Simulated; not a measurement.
# What PBE and HSE06 cost for Sc3BN4

The system is a crystal of composition Sc3BN4. A run at the HSE06 level (8 atoms, 4×4×4 k mesh) finished in 2.2 min, on 4 threads of an Arm Neoverse V1.

Cell: 8 atoms, space group Amm2, edges of 4.437, 4.515 and 4.436 Å, angles of 90°, 89.2° and 90°, 11.11 Å³ per atom. Single points with forces, stress and bands on a path, computed with an electronic-structure code. Settings: no spin polarisation. Hardware for each run: 4 threads of an Arm Neoverse V1.

| Method | Basis | k mesh | Gap (eV) | Pressure (GPa) | Largest force (eV/Å) | Wall time | Notes |
| --- | --- | --- | --- | --- | --- | --- | --- |
| PBE | PAW, 420 eV | 6×6×6 | 0.52 | 2.3 | 0.281 | 12 s |  |
| r²SCAN | PAW, 500 eV | 6×6×6 | 0.81 | 0.0 | 0.027 | 23 s | also fields on a grid |
| HSE06 | PAW, 420 eV | 4×4×4 | 1.56 | −1.4 | 0.100 | 2.2 min | also fields on a grid |
| PBE0 | PAW, 420 eV | 4×4×4 | 2.25 | −1.4 | 0.109 | 2.1 min |  |

No ratio to PBE is drawn for r²SCAN, HSE06 or PBE0, since the runs differ in settings.

Starting cell: 8 atoms, space group Pm, edges of 4.556, 3.828 and 5.748 Å, angles of 90°, 88.5° and 90°, 12.53 Å³ per atom. Relaxation of cell and atoms, computed with an electronic-structure code. Further output: fields on a grid. Settings: plane waves to 500 eV with PAW; a 6×6×4 k mesh; no spin polarisation. r²SCAN took 4.9 min on 4 threads of an Arm Neoverse V1. Result: relaxed volume 11.11 Å³/atom, gap 0.81 eV.

The HSE06 run was launched with `dft run input.yaml --threads 4 --pin off --max-ram 6451MiB --backend cpu --events-out ev --progress --plain --runs-dir out`.

Each time is the wall time of a single run on a shared host, where other jobs can slow it. The times of the program are those of a development build of December 2026. Gaps are read on the k mesh, which can miss the band edges. The results hold for the settings shown, and need not be converged.
